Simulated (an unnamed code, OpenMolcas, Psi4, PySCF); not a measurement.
# The cost of calculations on C3H5Cl

C3H5Cl (SMILES C=C(C)Cl) has 9 atoms, and is taken here as neutral and with spin multiplicity 3, which need not be its ground state. A run at the CCSD(T)/def2-SVP level (85 basis functions) finished in 83 s in the unnamed code, on 1 thread of an Arm Neoverse V1.

Neighbour distances: C–Cl 1.74 Å, C–C 1.32 to 1.49 Å, C–H 1.08 to 1.09 Å. Single points, run with the unnamed code. Settings: def2-SVP (85 functions); unrestricted. Hardware for each run: 1 thread of an Arm Neoverse V1.

| Method | Energy (hartree) | Correlation energy (hartree) | Wall time | Notes |
| --- | --- | --- | --- | --- |
| PBE | −576.76448 | – | 9.6 s |  |
| SVWN5 | −574.51656 | – | 6.6 s |  |
| r²SCAN | −577.02198 | – | 25 s |  |
| HF | −575.63505 | – | 4.2 s |  |
| B3LYP | −577.13388 | – | 14 s |  |
| PBE0 | −576.82642 | – | 17 s |  |
| ωB97M-V | −577.02240 | – | 1.9 min |  |
| B2PLYP | −576.82587 | – | 16 s | 8 frozen orbitals |
| MP2 | −576.13740 | −0.50235 | 4.5 s | 8 frozen orbitals |
| RPA@PBE | −576.46354 | −0.86474 | 24 s | 8 frozen orbitals |
| CCSD(T) | −576.20737 | −0.57232 | 83 s | 8 frozen orbitals |

No ratio to PBE is drawn for the higher levels, because of different settings or searches for a lower state. MP2 gives 88 % of the correlation energy of CCSD(T).

The geometry is the same as above. Single points, run with Psi4 1.11. Settings: def2-SVP (85 functions); unrestricted.

| Method | Energy (hartree) | Correlation energy (hartree) | Dipole (D) | Hardware | Notes |
| --- | --- | --- | --- | --- | --- |
| PBE | −576.76448 | – | 0.90 | 1 thread, Intel Xeon 6975P-C (Granite Rapids) |  |
| r²SCAN | −577.02191 | – | 1.23 | 1 thread, Intel Xeon 6975P-C (Granite Rapids) |  |
| HF | −575.63505 | – | 1.68 | 1 thread, AMD EPYC 7R43 (Zen 3) | also forces |
| ωB97M-V | −577.02240 | – | 1.13 | 1 thread, AMD EPYC 9R45 (Zen 5) |  |
| DSD-PBEP86 | −576.50153 | – | – | 1 thread, Intel Xeon 6975P-C (Granite Rapids) | 8 frozen orbitals; density fitting for correlation |
| MP2 | −576.13740 | −0.50235 | – | 1 thread, AMD EPYC 7R43 (Zen 3) | 8 frozen orbitals |
| MP3 | −576.18397 | −0.54892 | – | 1 thread, Intel Xeon 6975P-C (Granite Rapids) | 8 frozen orbitals |
| CCSD(T) | −576.20737 | −0.57232 | – | 1 thread, AMD EPYC 7R43 (Zen 3) | 8 frozen orbitals |

MP2 gives 88 % of the correlation energy of CCSD(T).

The geometry is the same as above. Single points, computed with PySCF 2.14.0. Settings: def2-SVP (85 functions); unrestricted. Each one ran with 1 thread of an Arm Neoverse V2.

| Method | Energy (hartree) | Correlation energy (hartree) | Dipole (D) | Notes |
| --- | --- | --- | --- | --- |
| PBE | −576.76448 | – | 0.90 |  |
| r²SCAN | −577.02197 | – | 1.23 |  |
| B3LYP | −577.13388 | – | 1.01 |  |
| B2PLYP | −576.82587 | – | – | 8 frozen orbitals |
| CCSD(T) | −576.20737 | −0.57232 | – | 8 frozen orbitals |

The geometry is the same as above. Single points, computed with OpenMolcas 26.06. Settings: def2-SVP (85 functions). Hardware for each run: 1 thread of an Arm Neoverse V1.

| Method | Energy (hartree) | Dipole (D) | Notes |
| --- | --- | --- | --- |
| PBE | −576.76448 | 0.90 | unrestricted |
| r²SCAN | −577.02198 | 1.23 | unrestricted |
| HF | −575.63505 | 1.68 | unrestricted |
| B3LYP | −577.13388 | 1.01 | unrestricted |
| CCSD(T) | −576.20736 | – | 8 frozen orbitals; restricted open-shell |

The CCSD(T) (unnamed code) run was launched with `dft run job.yaml --threads 1 --pin off --max-ram 3480MiB --events-out events.jsonl --progress --plain --runs-dir runs`.

Times are wall-clock times, each measured once on a shared host, where other jobs can slow it. The unnamed code was a development build of December 2026, and later builds may differ in speed. Unless noted, its times include a search for a lower state from other starts. Results belong to these settings; their convergence is not shown here.
